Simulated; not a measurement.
# How long does r²SCAN take for C2H2N2O2Si?

C2H2N2O2Si (SMILES O=CN=[Si]=NC=O) has 9 atoms, and is taken here as neutral and with spin multiplicity 1. A run at the r²SCAN-D4/def2-SVP level (112 basis functions) took 2.1 s, on 2 threads of an Arm Neoverse V2.

Neighbour distances: Si–N 1.61 Å, C–O 1.19 Å, C–N 1.37 Å, C–H 1.11 Å. Single points, computed with an electronic-structure code. Hardware for each run: 2 threads of an Arm Neoverse V2.
- r²SCAN-D4 (def2-SVP, 112 functions; no search from other starts): 2.1 s; energy −626.24634 hartree, HOMO–LUMO gap 3.00 eV
- HF (STO-3G, 41 functions): 0.20 s; energy −616.51740 hartree

No cost ratio is given, since the runs differ in settings.

The r²SCAN-D4/def2-SVP run was launched with `dft run input.yaml --threads 2 --pin off --max-ram 5220MiB --events-out events.jsonl --progress --plain --runs-dir runs`.

Each time is the wall time of a single run on a host shared with other jobs, which makes it rough. The times of the program are those of a development build of December 2026. Unless noted, its times include a search for a lower state from other starts. Results belong to these settings; their convergence is not shown here.
